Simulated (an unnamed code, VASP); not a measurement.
# CHO2 at 2 levels of theory: results, times and hardware

The system is a periodic cell of composition CHO2. A relaxation of cell and atoms at the r²SCAN level (32 atoms, 4×4×4 k mesh) needed 51 s in the unnamed code, on 8 threads of an AMD EPYC 9R45 (Zen 5).

Starting cell: 32 atoms, space group Pbca, edges of 6.180, 7.618 and 6.669 Å, angles of 90°, 9.81 Å³ per atom. Relaxation of cell and atoms, run with the unnamed code. Settings: plane waves to 500 eV with PAW; a 4×4×4 k mesh; no spin polarisation. r²SCAN took 51 s on 8 threads of an AMD EPYC 9R45 (Zen 5). Result: relaxed volume 9.49 Å³/atom, gap 3.67 eV.

The cell is the same as at the start above. Single point with forces and stress, run with VASP 6.6.1. Settings: plane waves to 520 eV with PAW (C, H, O); a 4×4×4 k mesh; no spin polarisation; PBE-D3(BJ) with 1 MPI rank on an AMD EPYC 7R43 (Zen 3). Result: gap 3.21 eV, pressure 0.9 GPa, largest force 0.426 eV/Å.

The r²SCAN run was launched with `dft run input.yaml --threads 8 --pin off --max-ram 16384MiB --backend cpu --events-out ev --progress --plain --runs-dir out`.

Each time is the wall time of a single run on a host shared with other jobs, which makes it rough. The times of the unnamed code are those of a development build of December 2026. Gaps are read on the k mesh, which can miss the band edges. The results hold for the settings shown, and need not be converged.
